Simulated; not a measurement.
How long does BHLYP take for BSnH5O2?

BSnH5O2 has 9 atoms, and is taken here as neutral and with spin multiplicity 1. A geometry optimisation at the BHLYP/def2-SVP level (93 basis functions) finished in 57 s, on 2 threads of an Arm Neoverse V1.

Neighbour distances at the start include: Sn–O 1.99 Å, B–Sn 2.76 Å, B–O 1.40 to 1.44 Å, Sn–H 1.72 to 1.78 Å. Geometry optimisations, run with an electronic-structure code. Settings: def2-SVP (93 functions); core potential.

Method  Energy (hartree)  Dipole (D)  Wall time  Hardware
PBE-D4  −392.34181        1.91        26 s       4 threads, Arm Neoverse V1
BHLYP   −392.39339        1.76        57 s       2 threads, Arm Neoverse V1

No ratio is drawn from the two times, since the runs differ in hardware and settings.

The BHLYP run was launched with:
    dft run input.yaml --threads 2 --pin off --max-ram 3072MiB --backend cpu --events-out ev --progress --plain --runs-dir out

Times are wall-clock times, each measured once on a shared host, where other jobs can slow it. The times of the program are those of a development build of December 2026. Unless noted, its times include a search for a lower state from other starts. The results hold for the settings shown, and need not be converged.
